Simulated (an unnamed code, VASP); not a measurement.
What PBE and HSE06 cost for Sc3GaN4

The system is a crystal of composition Sc3GaN4. A run at the HSE06 level (8 atoms, 4×4×2 k mesh) needed 72 s in the unnamed code, on 4 threads of an Arm Neoverse V2.

Cell: 8 atoms, space group Pm, edges of 4.520, 3.593 and 6.321 Å, angles of 90°, 12.83 Å³ per atom. Single points with forces, stress and bands on a path, computed with the unnamed code. Settings: no spin polarisation. Hardware for each run: 4 threads of an Arm Neoverse V2.

Method  Basis        k mesh  Gap (eV)  Pressure (GPa)  Largest force (eV/Å)  Wall time  Notes
PBE     PAW, 420 eV  6×8×4   1.19      2.6             0.177                 12 s
r²SCAN  PAW, 500 eV  6×8×4   1.55      0.0             0.002                 18 s
HSE06   PAW, 420 eV  4×4×2   2.35      −0.9            0.054                 72 s
PBE0    PAW, 420 eV  4×4×2   3.05      −0.9            0.049                 76 s       also fields on a grid

No ratio to PBE is drawn for r²SCAN, HSE06 or PBE0, since the runs differ in settings.

Starting cell: 8 atoms, space group Pm, edges of 4.539, 3.617 and 6.351 Å, angles of 90°, 13.03 Å³ per atom. Relaxation of cell and atoms, computed with VASP 6.6.1. Settings: plane waves to 660 eV with PAW (Ga_d, N, Sc_sv); a 6×6×4 k mesh; no spin polarisation; r²SCAN. Result: relaxed volume 12.93 Å³/atom, gap 1.51 eV.

The HSE06 run was launched with:
    dft run input.yaml --threads 4 --pin off --max-ram 6451MiB --backend cpu --events-out ev --progress --plain --runs-dir out

Times are wall-clock times, each measured once on a host shared with other jobs, which makes it rough. The unnamed code was a development build of December 2026, and later builds may differ in speed. Gaps are read on the k mesh, which can miss the band edges. The results hold for the settings shown, and need not be converged.
